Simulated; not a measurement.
# C2H6BiI: results and run times by method

C2H6BiI has 10 atoms, and is taken here with a charge of +1 and with spin multiplicity 2. A run at the CCSD(T)/def2-SVP level (110 basis functions) needed 47 s, on 4 threads of an Arm Neoverse V2, building on an earlier run. Every run below took under a minute.

Neighbour distances: Bi–I 2.85 Å, C–Bi 2.28 Å, C–H 1.10 Å. Single points, run with an electronic-structure code. Settings: unrestricted; no search from other starts; core potential; started from an earlier run. Each run used 4 threads of an Arm Neoverse V2.

| Method | Basis | Energy (hartree) | Correlation energy (hartree) | Wall time | Notes |
| --- | --- | --- | --- | --- | --- |
| PBE-D4 | def2-TZVP (198 functions) | −591.84294 | – | 3.1 s |  |
| r²SCAN-D4 | def2-TZVP (198 functions) | −592.09681 | – | 7.5 s |  |
| PBE0-D4 | def2-TZVP (198 functions) | −591.84619 | – | 6.0 s |  |
| CCSD(T) | def2-SVP (110 functions) | −589.68787 | −0.58053 | 47 s | 10 frozen orbitals |

No ratio to PBE-D4/def2-TZVP is drawn for r²SCAN-D4/def2-TZVP, PBE0-D4/def2-TZVP or CCSD(T)/def2-SVP, because of different settings or a start from an earlier run.

The CCSD(T)/def2-SVP run was launched with `dft run in.yaml --threads 4 --pin off --events-out ev --progress --plain --max-ram 3916MiB`.

Each time is the wall time of a single run on a shared host, where other jobs can slow it. The program was a development build of December 2026, and later builds may differ in speed. The results hold for the settings shown, and need not be converged.
